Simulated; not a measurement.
# GaAlNH5O at 2 levels of theory: results, times and hardware

GaAlNH5O has 9 atoms, and is taken here with a charge of +1 and with spin multiplicity 2. A run at the ωB97/def2-SVPD level (145 basis functions) finished in 18 s, on 4 threads of an Intel Xeon Platinum 8488C (Sapphire Rapids).

Neighbour distances include: Ga–O 1.77 Å, Ga–N 1.81 Å, Al–O 1.67 Å, Ga–H 1.55 Å. Single point with forces, run with an electronic-structure code. Settings: def2-SVPD (145 functions); unrestricted. ωB97 took 18 s on 4 threads of an Intel Xeon Platinum 8488C (Sapphire Rapids). Result: energy −2299.70342 hartree.

Another geometry was used too. Neighbour distances include: Ga–O 1.58 Å, Ga–N 2.28 Å, Al–O 1.66 Å, Ga–H 1.65 Å. The geometry need not be a minimum. Single point with forces, run with an electronic-structure code. Settings: cc-pVTZ (207 functions); unrestricted. r²SCAN-D3(BJ) took 9.5 s on 4 threads of an Intel Xeon Platinum 8488C (Sapphire Rapids). Result: energy −2299.80862 hartree.

The ωB97/def2-SVPD run was launched with `dft run in.yaml --threads 4 --pin off --events-out ev --progress --plain --max-ram 10444MiB`.

Each time is the wall time of a single run on a shared host, where other jobs can slow it. The times of the program are those of a development build of December 2026. Unless noted, its times include a search for a lower state from other starts. The results hold for the settings shown, and need not be converged.
